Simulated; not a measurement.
# The cost of calculations on Be2Se

Be2Se has 3 atoms, and is taken here as neutral and with spin multiplicity 3, which need not be its ground state. A run at the CCSD(T)/def2-TZVPP level (86 basis functions) took 2.7 s, on 4 threads of an Intel Xeon Platinum 8259CL (Cascade Lake), building on an earlier run. Every run below took under ten seconds.

Neighbour distances: Be–Se 2.05 Å. Single points, computed with an electronic-structure code. Settings: unrestricted; started from an earlier run. Each one ran with 4 threads of an Intel Xeon Platinum 8259CL (Cascade Lake).

| Method | Basis | Energy (hartree) | Correlation energy (hartree) | Wall time | Notes |
| --- | --- | --- | --- | --- | --- |
| BLYP-D4 | def2-TZVP (86 functions) | −2431.03249 | – | 0.85 s | no search from other starts |
| PBE-D4 | def2-TZVP (86 functions) | −2430.58126 | – | 0.70 s | no search from other starts |
| r²SCAN-D4 | def2-TZVP (86 functions) | −2430.97839 | – | 1.5 s | no search from other starts |
| HF | def2-TZVP (86 functions) | −2429.11769 | – | 0.50 s | no search from other starts |
| CAM-B3LYP-D4 | def2-TZVP (86 functions) | −2431.09412 | – | 1.1 s | no search from other starts |
| PBE0-D4 | def2-TZVP (86 functions) | −2430.67135 | – | 1.1 s |  |
| B2PLYP | def2-TZVP (86 functions) | −2430.60113 | – | 1.2 s | 9 frozen orbitals; no search from other starts |
| MP2 | def2-TZVP (86 functions) | −2429.47686 | −0.35917 | 0.50 s | 9 frozen orbitals; no search from other starts |
| RPA@PBE | def2-TZVP (86 functions) | −2429.70442 | −0.61348 | 0.95 s | 9 frozen orbitals; no search from other starts |
| CCSD(T) | def2-TZVPP (86 functions) | −2429.50658 | −0.38889 | 2.7 s | 9 frozen orbitals; no search from other starts |

No ratio to PBE-D4/def2-TZVP is drawn for the higher levels, because of different settings or a start from an earlier run.

The CCSD(T)/def2-TZVPP run was launched with `dft run in.yaml --threads 4 --pin off --events-out ev --progress --plain --max-ram 3916MiB`.

Times are wall-clock times, each measured once on a host shared with other jobs, which makes it rough. The program was a development build of December 2026, and later builds may differ in speed. Unless noted, its times include a search for a lower state from other starts. Results belong to these settings; their convergence is not shown here.
